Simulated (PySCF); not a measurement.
# How long does PBE0 take for C19H16ClOP?

C19H16ClOP (SMILES O=P(Cc1ccc(Cl)cc1)(c1ccccc1)c1ccccc1) has 38 atoms, and is taken here as neutral and with spin multiplicity 1. An NMR calculation at the PBE0/pcSseg-2 level (1030 basis functions) took 3.3 min in PySCF, on 4 threads of an Arm Neoverse V1. Every run below took under five minutes.

Neighbour distances include: P–O 1.50 Å, C–Cl 1.73 Å, C–P 1.82 to 1.84 Å, C–C 1.39 to 1.49 Å. NMR calculations, run with PySCF 2.14.0 (with in-house routines). Settings: pcSseg-2 (1030 functions); density fitting. Each one ran with 4 threads of an Arm Neoverse V1.

| Method | Mean C shielding (ppm) | Mean H shielding (ppm) | HOMO–LUMO gap (eV) | Wall time |
| --- | --- | --- | --- | --- |
| KT3 | 56.3 | 24.54 | 3.92 | 83 s |
| PBE0 | 47.8 | 24.17 | 5.73 | 3.3 min |

No ratio is drawn from the two times, since the runs differ in settings.

Times are wall-clock times, each measured once on a shared host, where other jobs can slow it. The results hold for the settings shown, and need not be converged.
